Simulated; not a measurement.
# The cost of calculations on AgH2Te

AgH2Te has 4 atoms, and is taken here with a charge of +1 and with spin multiplicity 1. A run at the CCSD(T)/def2-TZVPPD level (149 basis functions) took 16 s, on 2 threads of an Intel Xeon Platinum 8488C (Sapphire Rapids).

Neighbour distances: Ag–Te 2.68 Å, Te–H 1.66 Å. Single points, computed with an electronic-structure code. Settings: core potential. Each one ran with 2 threads of an Intel Xeon Platinum 8488C (Sapphire Rapids).

| Method | Basis | Energy (hartree) | Correlation energy (hartree) | HOMO–LUMO gap (eV) | Wall time | Notes |
| --- | --- | --- | --- | --- | --- | --- |
| BLYP-D4 | def2-TZVPPD (149 functions) | −415.89237 | – | – | 1.4 s |  |
| PBE-D4 | def2-TZVPPD (149 functions) | −415.97711 | – | – | 1.1 s |  |
| B97M-V | def2-TZVPPD (149 functions) | −415.95463 | – | – | 4.1 s |  |
| r²SCAN-D4 | def2-TZVPPD (149 functions) | −416.12398 | – | – | 1.9 s |  |
| B3LYP-D4 | def2-TZVPPD (149 functions) | −416.12277 | – | – | 1.8 s |  |
| HSE06-D4 | def2-TZVPPD (149 functions) | −415.97784 | – | – | 1.7 s |  |
| PBE0-D4 | def2-TZVPPD (149 functions) | −415.98066 | – | 5.35 | 1.5 s |  |
| B2PLYP | def2-TZVPPD (149 functions) | −415.70942 | – | – | 3.2 s | 4 frozen orbitals |
| MP2 | def2-QZVPPD (245 functions) | −415.44372 | −1.36470 | – | 6.5 s | 4 frozen orbitals |
| CCSD(T) | def2-TZVPPD (149 functions) | −415.18592 | −1.11038 | – | 16 s | 4 frozen orbitals |

On like hardware and at like settings, PBE0-D4/def2-TZVPPD took about 1.3 times as long as PBE-D4/def2-TZVPPD, B2PLYP/def2-TZVPPD about 2.8 times and CCSD(T)/def2-TZVPPD about 13 times. No ratio to PBE-D4/def2-TZVPPD is drawn for MP2/def2-QZVPPD, since the runs differ in settings.

The CCSD(T)/def2-TZVPPD run was launched with `dft run in.yaml --threads 2 --pin off --events-out ev --progress --plain --max-ram 5222MiB`.

Times are wall-clock times, each measured once on a shared host, where other jobs can slow it. The times of the program are those of a development build of December 2026. Unless noted, its times include a search for a lower state from other starts. The results hold for the settings shown, and need not be converged.
